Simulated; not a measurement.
# C6H14Si at 11 levels of theory: results, times and hardware

C6H14Si (SMILES CC(C)[Si]C(C)C) has 21 atoms, and is taken here as neutral and with spin multiplicity 1. A run at the CCSD(T)/def2-TZVPP level (424 basis functions) needed 25 s, on one NVIDIA H100 GPU and 2 threads of an AMD EPYC 7R13 (Zen 3). Every run below took under a minute.

Neighbour distances: Si–C 1.91 Å, C–C 1.52 to 1.54 Å, C–H 1.09 to 1.11 Å. Single points, run with an electronic-structure code. Each run used one NVIDIA H100 GPU and 2 threads of an AMD EPYC 7R13 (Zen 3).

| Method | Basis | Energy (hartree) | Correlation energy (hartree) | HOMO–LUMO gap (eV) | Dipole (D) | Wall time | Notes |
| --- | --- | --- | --- | --- | --- | --- | --- |
| LDA | def2-TZVPP (424 functions) | −523.17730 | – | 1.73 | – | 2.6 s |  |
| BLYP-D4 | def2-TZVPP (424 functions) | −526.48758 | – | 1.86 | – | 2.7 s |  |
| B97M-V | def2-TZVPP (424 functions) | −526.53658 | – | 2.24 | – | 3.7 s |  |
| r²SCAN-D4 | def2-TZVPP (424 functions) | −526.42213 | – | 2.13 | 1.58 | 4.0 s | also forces |
| HSE06-D4 | def2-TZVPP (424 functions) | −526.17353 | – | 2.92 | – | 4.5 s |  |
| PBE0-D4 | def2-TZVPP (424 functions) | −526.19665 | – | 3.69 | – | 2.5 s |  |
| r²SCANh-D4 | def2-TZVPP (424 functions) | −526.41400 | – | 2.83 | – | 5.5 s |  |
| B2PLYP | def2-TZVPP (424 functions) | −526.24417 | – | – | – | 4.2 s | 11 frozen orbitals |
| MP2 | def2-QZVPP (832 functions) | −525.58695 | −1.24199 | – | – | 9.0 s | 11 frozen orbitals |
| RPA@PBE | def2-TZVPP (424 functions) | −526.25450 | −1.99978 | – | – | 9.5 s | 11 frozen orbitals |
| CCSD(T) | def2-TZVPP (424 functions) | −525.62731 | −1.30204 | – | – | 25 s | 11 frozen orbitals |

No ratio to LDA/def2-TZVPP is drawn for the higher levels, because of different settings or a GPU on a shared host.

The CCSD(T)/def2-TZVPP run was launched with `dft run in.yaml --threads 2 --pin off --events-out ev --progress --plain --max-ram 20480MiB --backend cuda --devices 0, --max-vram 18GiB`.

Each time is the wall time of a single run on a shared host, where other jobs can slow it. Other jobs may have used the GPU too. The program was a development build of December 2026, and later builds may differ in speed. Unless noted, its times include a search for a lower state from other starts. The results hold for the settings shown, and need not be converged.
